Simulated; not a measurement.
What PBE and CCSD(T) cost for GaSiH4O2Cl

GaSiH4O2Cl (SMILES [OH][Ga]([Cl])[O][SiH3]) has 9 atoms, and is taken here as neutral and with spin multiplicity 1. A run at the CCSD(T)/def2-TZVPP level (250 basis functions) finished in 3.5 min, on 4 threads of an Arm Neoverse V2. Every run below took under five minutes.

Neighbour distances include: Ga–Cl 2.11 Å, Ga–O 1.77 Å, Si–O 1.63 Å, Si–H 1.48 to 1.49 Å. Single points, computed with an electronic-structure code. Each run used 4 threads of an Arm Neoverse V2.

Method     Basis                       Energy (hartree)  Correlation energy (hartree)  HOMO–LUMO gap (eV)  Dipole (D)  Wall time  Notes
BLYP-D4    def2-TZVPP (250 functions)  −2827.70138       –                             5.04                –           2.0 s
revPBE-D4  def2-TZVPP (250 functions)  −2827.32343       –                             5.19                –           2.1 s
B97M-V     def2-TZVPP (250 functions)  −2827.03970       –                             5.67                –           8.5 s
r²SCAN-D4  def2-TZVPP (250 functions)  −2827.51289       –                             5.79                1.79        5.5 s      also forces
HSE06-D4   def2-TZVPP (250 functions)  −2826.94295       –                             6.75                –           3.8 s
PBE0-D4    def2-TZVPP (250 functions)  −2826.96468       –                             7.52                –           3.7 s
ωB97X-V    def2-TZVPP (250 functions)  −2827.30846       –                             12.07               –           9.0 s
B2PLYP     def2-TZVPP (250 functions)  −2826.94428       –                             –                   –           6.0 s      21 frozen orbitals
MP2        def2-QZVPP (463 functions)  −2825.39688       −1.32324                      –                   –           22 s       21 frozen orbitals
RPA@PBE    def2-TZVPP (250 functions)  −2825.51739       −1.60181                      –                   –           6.0 s      21 frozen orbitals
CCSD(T)    def2-TZVPP (250 functions)  −2825.08064       −1.07726                      –                   –           3.5 min    21 frozen orbitals

With matching settings and hardware, B2PLYP/def2-TZVPP took about 3.0 times as long as BLYP-D4/def2-TZVPP, RPA@PBE/def2-TZVPP about 3.0 times and CCSD(T)/def2-TZVPP about 100 times. No ratio to BLYP-D4/def2-TZVPP is drawn for r²SCAN-D4/def2-TZVPP or MP2/def2-QZVPP, since the runs differ in settings.

Another geometry was used too. Neighbour distances include: Ga–Cl 2.11 Å, Ga–O 1.76 Å, Si–O 1.64 Å, Si–H 1.48 to 1.49 Å. Single points, computed with an electronic-structure code.

Method   Basis                       Energy (hartree)  Correlation energy (hartree)  HOMO–LUMO gap (eV)  Dipole (D)  Wall time  Hardware                                            Notes
PBE-D4   def2-TZVPP (250 functions)  −2826.85970       –                             5.05                1.47        4.0 s      2 threads, AMD EPYC 7R13 (Zen 3)                    also forces
MP2      def2-QZVPP (463 functions)  −2825.39798       −1.32311                      –                   –           6.5 s      1 × NVIDIA H100 + 2 threads, AMD EPYC 7R13 (Zen 3)  21 frozen orbitals
CCSD(T)  def2-TZVPP (250 functions)  −2825.08175       −1.07707                      –                   –           5.5 s      1 × NVIDIA H100 + 2 threads, AMD EPYC 7R13 (Zen 3)  21 frozen orbitals

No ratio to PBE-D4/def2-TZVPP is drawn for MP2/def2-QZVPP or CCSD(T)/def2-TZVPP, since the runs differ in hardware and settings.

Neighbour distances at the start include: Ga–Cl 2.07 Å, Ga–O 1.74 to 1.75 Å, Si–O 1.64 Å, Si–H 1.46 Å. Geometry optimisation, computed with an electronic-structure code. Settings: def2-TZVP (208 functions). PBE0-D4 took 16 s on one NVIDIA H100 GPU and 2 threads of an AMD EPYC 7R13 (Zen 3). Result: energy −2826.96373 hartree, dipole 1.54 D.

The CCSD(T)/def2-TZVPP (CPU) run was launched with:
    dft run in.yaml --threads 4 --pin off --events-out ev --progress --plain --max-ram 10444MiB

Each time is the wall time of a single run on a shared host, where other jobs can slow it. Other jobs may have used the GPU too. The times of the program are those of a development build of December 2026. Unless noted, its times include a search for a lower state from other starts. Results belong to these settings; their convergence is not shown here.
